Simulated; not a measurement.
# Al3BN2: results and run times by method

The system is a crystal of composition Al3BN2. A run at the r²SCAN level (6 atoms, 12×12×4 k mesh) needed 25 s, on 1 thread of an Intel Xeon at 2.5 GHz (Skylake/Cascade Lake). Every run below took under five minutes.

Cell: 6 atoms, space group P3m1, edges of 3.103, 3.103 and 8.525 Å, angles of 90°, 90° and 120°, 11.85 Å³ per atom. Single points with forces and stress, run with an electronic-structure code. Settings: a 12×12×4 k mesh; no spin polarisation. Each one ran with 1 thread of an Intel Xeon at 2.5 GHz (Skylake/Cascade Lake).
- PBE (plane waves to 420 eV with PAW; also bands on a path, DOS, Bader charges, populations and fields on a grid): 3.5 min; no gap, pressure 0.0 GPa, largest force 0.006 eV/Å
- r²SCAN (plane waves to 500 eV with PAW): 25 s; no gap, pressure −3.0 GPa, largest force 0.165 eV/Å

No ratio is drawn from the two times, since the runs differ in settings.

The r²SCAN run was launched with `dft run input.yaml --threads 1 --pin off --max-ram 2560MiB --backend cpu --events-out ev --progress --plain --runs-dir out`.

Each time is the wall time of a single run on a host shared with other jobs, which makes it rough. The program was a development build of December 2026, and later builds may differ in speed. The results hold for the settings shown, and need not be converged.
